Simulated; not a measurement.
GeSiHF2: results and run times by method

GeSiHF2 (SMILES F[Si](F)=[GeH+]) has 5 atoms, and is taken here with a charge of +1 and with spin multiplicity 3, which need not be its ground state. A run at the PBE0/def2-TZVPD level (186 basis functions) finished in 11 s, on 1 thread of an Intel Xeon 6975P-C (Granite Rapids). Every run below took under a minute.

Neighbour distances: Ge–Si 2.54 Å, Si–F 1.58 Å, Ge–H 1.60 Å. Single point, computed with an electronic-structure code. Settings: def2-TZVPD (186 functions); unrestricted. PBE0 took 11 s on 1 thread of an Intel Xeon 6975P-C (Granite Rapids). Result: energy −2566.01781 hartree.

Another geometry was used too. Neighbour distances: Ge–Si 2.56 Å, Si–F 1.57 to 1.61 Å, Ge–H 1.62 Å. Single point, computed with an electronic-structure code. Settings: def2-SVP (83 functions); unrestricted; no search from other starts. r²SCAN-D4 took 2.7 s on 1 thread of an Intel Xeon 6975P-C (Granite Rapids). Result: energy −2565.81684 hartree.

The PBE0/def2-TZVPD run was launched with:
    dft run input.yaml --threads 1 --pin off --max-ram 2610MiB --events-out events.jsonl --progress --plain --runs-dir runs

Times are wall-clock times, each measured once on a shared host, where other jobs can slow it. The program was a development build of December 2026, and later builds may differ in speed. Unless noted, its times include a search for a lower state from other starts. The results hold for the settings shown, and need not be converged.
